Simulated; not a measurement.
# P2F at 13 levels of theory: results, times and hardware

P2F has 3 atoms, and is taken here as neutral and with spin multiplicity 4, which need not be its ground state. A run at the CCSDT(Q)/cc-pVDZ level (50 basis functions) needed 2.7 min, on 1 thread of an Intel Xeon at 2.5 GHz.

Neighbour distances: P–P 2.28 Å, P–F 1.61 Å. Single points, run with an electronic-structure code.

| Method | Basis | Energy (hartree) | Correlation energy (hartree) | Dipole (D) | Wall time | Hardware | Notes |
| --- | --- | --- | --- | --- | --- | --- | --- |
| PBE | cc-pVDZ (50 functions) | −782.05551 | – | – | 7.0 s | 1 thread, Intel Xeon at 2.5 GHz | unrestricted |
| r²SCAN | cc-pVDZ (50 functions) | −782.37104 | – | 0.77 | 13 s | 1 thread, Intel Xeon at 2.5 GHz | unrestricted; also forces |
| HF | cc-pVDZ (50 functions) | −780.88098 | – | – | 3.9 s | 1 thread, Intel Xeon at 2.5 GHz | unrestricted |
| B3LYP | cc-pVDZ (50 functions) | −782.49471 | – | – | 4.3 s | 1 thread, Intel Xeon at 2.5 GHz | unrestricted |
| CAM-B3LYP | cc-pVDZ (50 functions) | −782.45043 | – | – | 5.5 s | 1 thread, Intel Xeon at 2.5 GHz | unrestricted |
| PBE0 | cc-pVDZ (50 functions) | −782.11261 | – | 0.89 | 6.0 s | 1 thread, Intel Xeon at 2.5 GHz | unrestricted; also forces |
| B2PLYP | cc-pVDZ (50 functions) | −782.12883 | – | – | 6.0 s | 1 thread, Intel Xeon at 2.5 GHz | 11 frozen orbitals; unrestricted |
| MP2 | cc-pVDZ (50 functions) | −781.22961 | −0.35939 | – | 6.0 s | 1 thread, Intel Xeon at 2.5 GHz | 11 frozen orbitals; restricted open-shell |
| RPA@PBE | cc-pVDZ (50 functions) | −781.43028 | −0.58301 | – | 12 s | 1 thread, Intel Xeon at 2.5 GHz | 11 frozen orbitals; unrestricted |
| CCSD | cc-pVDZ (50 functions) | −781.26188 | −0.38090 | – | 12 s | 1 thread, Intel Xeon at 2.5 GHz | 11 frozen orbitals; unrestricted |
| BCCD | cc-pVDZ (50 functions) | −781.26086 | −0.37988 | – | 12 s | 1 thread, Intel Xeon at 2.5 GHz | 11 frozen orbitals; unrestricted |
| CCSD(T) | def2-TZVPP (115 functions) | −781.46219 | −0.51313 | – | 13 s | 1 × NVIDIA H100 + 2 threads, AMD EPYC 7R13 (Zen 3) | 11 frozen orbitals; unrestricted |
| CCSDT(Q) | cc-pVDZ (50 functions) | −781.27371 | −0.39273 | – | 2.7 min | 1 thread, Intel Xeon at 2.5 GHz | 11 frozen orbitals; unrestricted |

No ratio to PBE/cc-pVDZ is drawn for the higher levels, because of different hardware or settings or searches for a lower state. A busy host probably lengthened the run of HF/cc-pVDZ.

The CCSDT(Q)/cc-pVDZ run was launched with `dft run in.yaml --threads 1 --pin off --events-out ev --progress --plain --max-ram 2393MiB`.

Times are wall-clock times, each measured once on a shared host, where other jobs can slow it. Other jobs may have used the GPU too. The times of the program are those of a development build of December 2026. Unless noted, its times include a search for a lower state from other starts. Results belong to these settings; their convergence is not shown here.
